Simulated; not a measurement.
# Timings for C2H6AlInO: PBE0, CCSD(T) and more

C2H6AlInO has 11 atoms, and is taken here as neutral and with spin multiplicity 1. A run at the CCSD(T)/def2-SVP level (116 basis functions) needed 8.1 s, on 2 threads of an Intel Xeon 6975P-C (Granite Rapids). Every run below took under ten seconds.

Neighbour distances include: In–Al 2.85 Å, In–O 2.48 Å, Al–O 1.78 Å, Al–C 1.95 Å. Single points, computed with an electronic-structure code. Settings: core potential. Hardware for each run: 2 threads of an Intel Xeon 6975P-C (Granite Rapids).

| Method | Basis | Energy (hartree) | Correlation energy (hartree) | HOMO–LUMO gap (eV) | Dipole (D) | Wall time | Notes |
| --- | --- | --- | --- | --- | --- | --- | --- |
| PBE0 | def2-SVPD (167 functions) | −587.14793 | – | 4.36 | 1.13 | 4.2 s | also forces |
| MP2 | def2-TZVPP (269 functions) | −586.24939 | −0.93519 | – | – | 5.7 s | 12 frozen orbitals |
| CCSD(T) | def2-SVP (116 functions) | −585.71819 | −0.67632 | – | – | 8.1 s | 12 frozen orbitals |

No ratio to PBE0/def2-SVPD is drawn for MP2/def2-TZVPP or CCSD(T)/def2-SVP, since the runs differ in settings.

The CCSD(T)/def2-SVP run was launched with `dft run input.yaml --threads 2 --pin off --max-ram 4350MiB --events-out events.jsonl --progress --plain --runs-dir runs`.

Times are wall-clock times, each measured once on a shared host, where other jobs can slow it. The times of the program are those of a development build of December 2026. Unless noted, its times include a search for a lower state from other starts. Results belong to these settings; their convergence is not shown here.
